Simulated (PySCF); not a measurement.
# The cost of calculations on C6H11F3

C6H11F3 (SMILES CC(C)CCC(F)(F)F) has 20 atoms, and is taken here as neutral and with spin multiplicity 1. A run at the B3LYP/def2-SVP level (181 basis functions) finished in 11 s in PySCF, on 1 thread of an AMD EPYC 7B13 (Zen 3).

Neighbour distances: C–F 1.34 to 1.35 Å, C–C 1.52 to 1.53 Å, C–H 1.09 Å. NMR calculation, run with PySCF 2.14.0 (with in-house routines). Settings: pcSseg-1 (208 functions); density fitting; continuum solvent, acetonitrile. B97-2 took 31 s on 1 thread of an AMD EPYC 7B13 (Zen 3). Result: mean C shielding 139.4 ppm, mean H shielding 30.37 ppm, HOMO–LUMO gap 10.40 eV.

The geometry is the same as above. Single point, run with PySCF 2.14.0 (with in-house routines). Settings: def2-SVP (181 functions); density fitting; continuum solvent, acetonitrile. B3LYP took 11 s on 1 thread of an AMD EPYC 7B13 (Zen 3). Result: energy −534.41966 hartree, HOMO–LUMO gap 10.28 eV, dipole 2.55 D.

Times are wall-clock times, each measured once on a host shared with other jobs, which makes it rough. The results hold for the settings shown, and need not be converged.
